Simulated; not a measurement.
# InP2NH6O6: results and run times by method

The system is a periodic cell of composition InP2NH6O6. A run at the r²SCAN level (32 atoms, 5×5×2 k mesh) finished in 91 s, on 1 thread of an Intel Xeon Platinum 8488C (Sapphire Rapids). Every run below took under ten minutes.

Cell: 32 atoms, space group P6_3mc, edges of 5.471, 5.470 and 13.089 Å, angles of 90°, 90° and 120°, 10.60 Å³ per atom. Single points with forces, stress, populations and field gradients, computed with an electronic-structure code. Settings: a 5×5×2 k mesh. Each run used 1 thread of an Intel Xeon Platinum 8488C (Sapphire Rapids).

| Method | Basis | Gap (eV) | Pressure (GPa) | Largest force (eV/Å) | Wall time | Notes |
| --- | --- | --- | --- | --- | --- | --- |
| PBE+SOC | fully relativistic PAW, 420 eV | 4.02 | 2.4 | 0.005 | 6.0 min | noncollinear spin |
| r²SCAN | PAW, 500 eV | 4.75 | −2.3 | 0.567 | 91 s | no spin polarisation |

No cost ratio is given, since the runs differ in settings.

The r²SCAN run was launched with `dft run input.yaml --threads 1 --pin off --max-ram 3072MiB --backend cpu --events-out ev --progress --plain --runs-dir out`.

Times are wall-clock times, each measured once on a shared host, where other jobs can slow it. The times of the program are those of a development build of December 2026. With spin, its times can include a search for a lower state. Gaps are read on the k mesh, which can miss the band edges. Results belong to these settings; their convergence is not shown here.
